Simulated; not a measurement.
Mo3Re at 2 levels of theory: results, times and hardware

The system is a crystal of composition Mo3Re. A relaxation of cell and atoms at the r²SCAN level (4 atoms, 6×6×6 k mesh) needed 21 s, on 1 thread of a virtual AMD Turin (Zen 5). Every run below took under a minute.

Starting cell: 4 atoms, space group Fm-3m, edges of 4.563 Å, angles of 60°, 16.80 Å³ per atom. Relaxations of cell and atoms, run with an electronic-structure code. Settings: a 6×6×6 k mesh; no spin polarisation.

Method  Basis        Relaxed volume (Å³/atom)  Gap (eV)  Wall time  Hardware
PBE     PAW, 420 eV  15.63                     none      12 s       1 thread, Arm Neoverse V1
r²SCAN  PAW, 500 eV  15.47                     none      21 s       1 thread, virtual AMD Turin (Zen 5)

No ratio is drawn from the two times, since the runs differ in hardware and settings.

The r²SCAN run was launched with:
    dft run input.yaml --threads 1 --pin off --max-ram 3072MiB --backend cpu --events-out ev --progress --plain --runs-dir out

Each time is the wall time of a single run on a host shared with other jobs, which makes it rough. The times of the program are those of a development build of December 2026. The results hold for the settings shown, and need not be converged.
